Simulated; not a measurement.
# Timings for AlSiH2O: r²SCAN, CCSD(T) and more

AlSiH2O (SMILES [OH][Al+][SiH]) has 5 atoms, and is taken here with a charge of +1 and with spin multiplicity 1. A run at the CCSD(T)/def2-TZVPP level (143 basis functions) took 5.4 s, on 2 threads of an Intel Xeon 6975P-C (Granite Rapids).

Neighbour distances: Al–Si 2.43 Å, Al–O 1.62 Å, Si–H 1.52 Å, O–H 0.96 Å. Single points, run with an electronic-structure code. Each run used 2 threads of an Intel Xeon 6975P-C (Granite Rapids).
- r²SCAN-D4 (def2-SVP, 60 functions; no search from other starts): 0.48 s; energy −607.73227 hartree, HOMO–LUMO gap 1.76 eV
- HF (STO-3G, 25 functions): 0.08 s; energy −599.43892 hartree

No ratio is drawn from the two times, since the runs differ in settings.

Another geometry was used too. Neighbour distances: Al–Si 2.56 Å, Al–O 1.61 Å, Si–H 1.53 Å, O–H 0.95 Å. Single point, run with an electronic-structure code. Settings: def2-TZVPP (143 functions). CCSD(T) (11 frozen orbitals) took 5.4 s on 2 threads of an Intel Xeon 6975P-C (Granite Rapids). Result: energy −607.10616 hartree, correlation energy −0.42802 hartree.

The CCSD(T)/def2-TZVPP run was launched with `dft run input.yaml --threads 2 --pin off --max-ram 4350MiB --events-out events.jsonl --progress --plain --runs-dir runs`.

Each time is the wall time of a single run on a shared host, where other jobs can slow it. The program was a development build of December 2026, and later builds may differ in speed. Unless noted, its times include a search for a lower state from other starts. Results belong to these settings; their convergence is not shown here.
